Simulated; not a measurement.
# How long does CCSD(T) take for CH2BrClSi?

CH2BrClSi (SMILES ClC[Si]Br) has 6 atoms, and is taken here as neutral and with spin multiplicity 1. A run at the CCSD(T)/def2-TZVP level (165 basis functions) took 16 s, on 2 threads of an Intel Xeon 6975P-C (Granite Rapids). Every run below took under a minute.

Neighbour distances: Si–Br 2.28 Å, C–Cl 1.80 Å, Si–C 1.93 Å, C–H 1.09 Å. Single points, computed with an electronic-structure code. Hardware for each run: 2 threads of an Intel Xeon 6975P-C (Granite Rapids).

| Method | Basis | Energy (hartree) | HOMO–LUMO gap (eV) | Wall time | Notes |
| --- | --- | --- | --- | --- | --- |
| r²SCAN-D4 | def2-SVP (92 functions) | −3362.49241 | 2.47 | 0.80 s | no search from other starts |
| HF | STO-3G (43 functions) | −3323.43331 | – | 0.14 s |  |

No cost ratio is given, since the runs differ in settings.

Another geometry was used too. Neighbour distances: Si–Br 2.27 Å, C–Cl 1.79 Å, Si–C 1.92 Å, C–H 1.10 Å. Single point, computed with an electronic-structure code. Settings: def2-TZVP (165 functions). CCSD(T) (20 frozen orbitals) took 16 s on 2 threads of an Intel Xeon 6975P-C (Granite Rapids). Result: energy −3360.71597 hartree, correlation energy −0.79499 hartree.

The CCSD(T)/def2-TZVP run was launched with `dft run input.yaml --threads 2 --pin off --max-ram 4350MiB --events-out events.jsonl --progress --plain --runs-dir runs`.

Each time is the wall time of a single run on a host shared with other jobs, which makes it rough. The program was a development build of December 2026, and later builds may differ in speed. Unless noted, its times include a search for a lower state from other starts. Results belong to these settings; their convergence is not shown here.
